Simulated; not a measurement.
# What PBE and RPA@PBE cost for Al12P11F3

Al12P11F3 has 26 atoms, and is taken here as neutral and with spin multiplicity 1. A run at the RPA@PBE/def2-SVP level (456 basis functions) finished in 31 s, on one NVIDIA H100 GPU and 2 threads of an AMD EPYC 7R13 (Zen 3), building on an earlier run. Every run below took under a minute.

Neighbour distances: Al–P 2.18 to 2.84 Å, Al–Al 2.73 to 3.01 Å, Al–F 1.67 to 1.95 Å. Single points, run with an electronic-structure code. Settings: no search from other starts. Each run used one NVIDIA H100 GPU and 2 threads of an AMD EPYC 7R13 (Zen 3).

| Method | Basis | Energy (hartree) | Correlation energy (hartree) | HOMO–LUMO gap (eV) | Dipole (D) | Wall time | Notes |
| --- | --- | --- | --- | --- | --- | --- | --- |
| PBE-D4 | def2-TZVP (944 functions) | −6961.41825 | – | 0.07 | – | 15 s | density fitting; started from an earlier run |
| r²SCAN-D4 | def2-SVP (456 functions) | −6961.61264 | – | 0.11 | 7.04 | 14 s | density fitting; started from an earlier run; also forces |
| HF | 6-31G (326 functions) | −6949.23241 | – | 4.98 | – | 7.5 s |  |
| B3LYP-D4 | 6-31G (326 functions) | −6964.09806 | – | 0.81 | – | 10 s |  |
| HSE06-D4 | def2-SVP (456 functions) | −6959.15881 | – | 0.39 | – | 12 s | density fitting; started from an earlier run |
| PBE0-D4 | def2-TZVP (944 functions) | −6961.96527 | – | 1.17 | – | 16 s | density fitting; started from an earlier run |
| MP2 | def2-SVP (456 functions) | −6950.48687 | −2.56188 | – | – | 12 s | 118 frozen orbitals; started from an earlier run |
| RPA@PBE | def2-SVP (456 functions) | −6951.72496 | −4.06759 | – | – | 31 s | 118 frozen orbitals; started from an earlier run |

No ratio to PBE-D4/def2-TZVP is drawn for the higher levels, because of different settings or a start from an earlier run.

The RPA@PBE/def2-SVP run was launched with `dft run in.yaml --threads 2 --pin off --events-out ev --progress --plain --max-ram 32768MiB --backend cuda --devices 0, --max-vram 18GiB`.

Each time is the wall time of a single run on a shared host, where other jobs can slow it. Other jobs may have used the GPU too. The times of the program are those of a development build of December 2026. Results belong to these settings; their convergence is not shown here.
